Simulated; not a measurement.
# GeSiCl at 12 levels of theory: results, times and hardware

GeSiCl has 3 atoms, and is taken here with a charge of +1 and with spin multiplicity 3, which need not be its ground state. A run at the CCSDT(Q)/cc-pVDZ level (63 basis functions) needed 74 s, on 1 thread of an Arm Neoverse V2.

Neighbour distances: Ge–Si 2.39 Å, Si–Cl 2.08 Å. Single points, run with an electronic-structure code. Settings: cc-pVDZ (63 functions). Each one ran with 1 thread of an Arm Neoverse V2.

| Method | Energy (hartree) | Correlation energy (hartree) | Wall time | Notes |
| --- | --- | --- | --- | --- |
| LDA | −2820.54833 | – | 2.9 s | unrestricted |
| PBE | −2825.71208 | – | 6.0 s | unrestricted |
| r²SCAN | −2826.28059 | – | 18 s | unrestricted |
| HF | −2823.49447 | – | 3.5 s | unrestricted |
| HSE06 | −2825.80628 | – | 4.6 s | unrestricted |
| PBE0 | −2825.81863 | – | 4.3 s | unrestricted |
| ωB97M-V | −2826.20216 | – | 22 s | unrestricted |
| B2PLYP | −2825.66820 | – | 7.0 s | 24 frozen orbitals; unrestricted |
| MP2 | −2823.75644 | −0.26976 | 7.5 s | 19 frozen orbitals; restricted open-shell |
| RPA@PBE | −2823.91040 | −0.45866 | 9.5 s | 24 frozen orbitals; unrestricted |
| CCSD(T) | −2823.78922 | −0.29475 | 19 s | 24 frozen orbitals; unrestricted |
| CCSDT(Q) | −2823.79229 | −0.29782 | 74 s | 24 frozen orbitals; unrestricted |

No ratio to PBE is drawn for the higher levels, because of different settings or searches for a lower state. CCSDT(Q) lies 3.07 millihartree below CCSD(T).

The CCSDT(Q) run was launched with `dft run in.yaml --threads 1 --pin off --events-out ev --progress --plain --max-ram 2393MiB`.

Times are wall-clock times, each measured once on a shared host, where other jobs can slow it. The program was a development build of December 2026, and later builds may differ in speed. Unless noted, its times include a search for a lower state from other starts. The results hold for the settings shown, and need not be converged.
